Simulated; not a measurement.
# What HF and r²SCAN cost for C5H13N2

C5H13N2 (SMILES CC[N+](C)=CCN) has 20 atoms, and is taken here with a charge of +1 and with spin multiplicity 1. A run at the r²SCAN-D4/def2-SVP level (163 basis functions) finished in 3.6 s, on 2 threads of an Intel Xeon at 2.7 GHz.

Neighbour distances: C–N 1.28 to 1.45 Å, C–C 1.49 to 1.53 Å, N–H 1.01 Å, C–H 1.08 to 1.10 Å. Single points, computed with an electronic-structure code. Each one ran with 2 threads of an Intel Xeon at 2.7 GHz.
- r²SCAN-D4 (def2-SVP, 163 functions; no search from other starts): 3.6 s; energy −307.19482 hartree, HOMO–LUMO gap 3.08 eV
- HF (STO-3G, 48 functions): 0.61 s; energy −301.90743 hartree

No ratio is drawn from the two times, since the runs differ in settings.

The r²SCAN-D4/def2-SVP run was launched with `dft run input.yaml --threads 2 --pin off --max-ram 5220MiB --events-out events.jsonl --progress --plain --runs-dir runs`.

Times are wall-clock times, each measured once on a shared host, where other jobs can slow it. The program was a development build of December 2026, and later builds may differ in speed. Unless noted, its times include a search for a lower state from other starts. Results belong to these settings; their convergence is not shown here.
